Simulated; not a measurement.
# What wPBEh and PBE0 cost for SiN2H4BrCl

SiN2H4BrCl has 9 atoms, and is taken here with a charge of −1 and with spin multiplicity 2. A run at the PBE0-D3(BJ)-ATM/6-31G* level (104 basis functions) took 11 s, on 4 threads of an Arm Neoverse V1. Every run below took under a minute.

Neighbour distances: Si–Br 2.23 Å, Si–Cl 2.06 Å, Si–N 1.69 Å, N–H 1.01 Å. Single points with forces, computed with an electronic-structure code. Settings: unrestricted. Each one ran with 4 threads of an Arm Neoverse V1.

| Method | Basis | Energy (hartree) | Wall time |
| --- | --- | --- | --- |
| wPBEh | def2-TZVP (208 functions) | −3435.27738 | 32 s |
| PBE0-D3(BJ)-ATM | 6-31G* (104 functions) | −3434.80953 | 11 s |

No ratio is drawn from the two times, since the runs differ in settings.

The PBE0-D3(BJ)-ATM/6-31G* run was launched with `dft run in.yaml --threads 4 --pin off --events-out ev --progress --plain --max-ram 10444MiB`.

Times are wall-clock times, each measured once on a host shared with other jobs, which makes it rough. The program was a development build of December 2026, and later builds may differ in speed. Unless noted, its times include a search for a lower state from other starts. Results belong to these settings; their convergence is not shown here.
